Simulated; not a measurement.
# Timings for CaGa15N15: PBE, HSE06 and more

The system is a supercell of composition CaGa15N15 with a charge of −1 per cell. A run at the HSE06 level (31 atoms, 1×1×1 shifted k mesh) needed 76 s, on 8 threads of an Intel Xeon Platinum 8488C (Sapphire Rapids), building on an earlier run. Every run below took under five minutes.

Cell: 31 atoms, edges of 6.437, 6.437 and 10.487 Å, angles of 90°, 90° and 120°, 12.14 Å³ per atom. Single points with forces, run with an electronic-structure code. Settings: a 1×1×1 shifted k mesh; spin-polarised; total moment held. Hardware for each run: 8 threads of an Intel Xeon Platinum 8488C (Sapphire Rapids).

| Method | Basis | Gap (eV) | Largest force (eV/Å) | Net moment (μB) | Wall time | Notes |
| --- | --- | --- | --- | --- | --- | --- |
| PBE | PAW (an earlier set), 550 eV | 0.44 | 0.030 | 1.00 | 5.8 s |  |
| r²SCAN | PAW (an earlier set), 500 eV | 0.70 | 0.260 | 1.00 | 12 s |  |
| HSE06 | PAW (an earlier set), 420 eV | 1.24 | 0.406 | 1.00 | 76 s | started from an earlier run; also populations, field gradients and analysis of states |

No ratio to PBE is drawn for r²SCAN or HSE06, since the runs differ in settings. At one k point in this cell, the results of HSE06 may be off.

The HSE06 run was launched with `dft run input.yaml --threads 8 --pin off --max-ram 19783MiB --backend cpu --events-out ev --progress --plain --runs-dir out`.

Times are wall-clock times, each measured once on a shared host, where other jobs can slow it. The times of the program are those of a development build of December 2026. With spin, its times can include a search for a lower state. Gaps lie between the cell's highest filled and lowest empty level on the k mesh. The 1×1×1 mesh is coarse, and a denser one would cost more. The results hold for the settings shown, and need not be converged.
